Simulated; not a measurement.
# How long does PBE0 take for Ga3H3S3Br6?

Ga3H3S3Br6 has 15 atoms, and is taken here as neutral and with spin multiplicity 3, which need not be its ground state. A run at the PBE0-D4/def2-TZVP level (561 basis functions) took 24 s, on one NVIDIA H100 GPU and 2 threads of an AMD EPYC 7R13 (Zen 3). Every run below took under a minute.

Neighbour distances: Ga–Br 2.28 to 2.31 Å, Ga–S 2.35 to 2.40 Å, S–H 1.36 to 1.37 Å. Single points, run with an electronic-structure code. Settings: def2-TZVP (561 functions); unrestricted; no search from other starts; density fitting. Hardware for each run: one NVIDIA H100 GPU and 2 threads of an AMD EPYC 7R13 (Zen 3).

| Method | Energy (hartree) | Wall time | Notes |
| --- | --- | --- | --- |
| PBE-D4 | −22412.64133 | 20 s | started from an earlier run |
| r²SCAN-D4 | −22416.12257 | 34 s | started from an earlier run |
| PBE0-D4 | −22413.36601 | 24 s |  |

No ratio to PBE-D4 is drawn for r²SCAN-D4 or PBE0-D4, because of different settings or a start from an earlier run.

The PBE0-D4 run was launched with `dft run in.yaml --threads 2 --pin off --events-out ev --progress --plain --max-ram 32768MiB --backend cuda --devices 0, --max-vram 18GiB`.

Times are wall-clock times, each measured once on a host shared with other jobs, which makes it rough. Other jobs may have used the GPU too. The program was a development build of December 2026, and later builds may differ in speed. The results hold for the settings shown, and need not be converged.
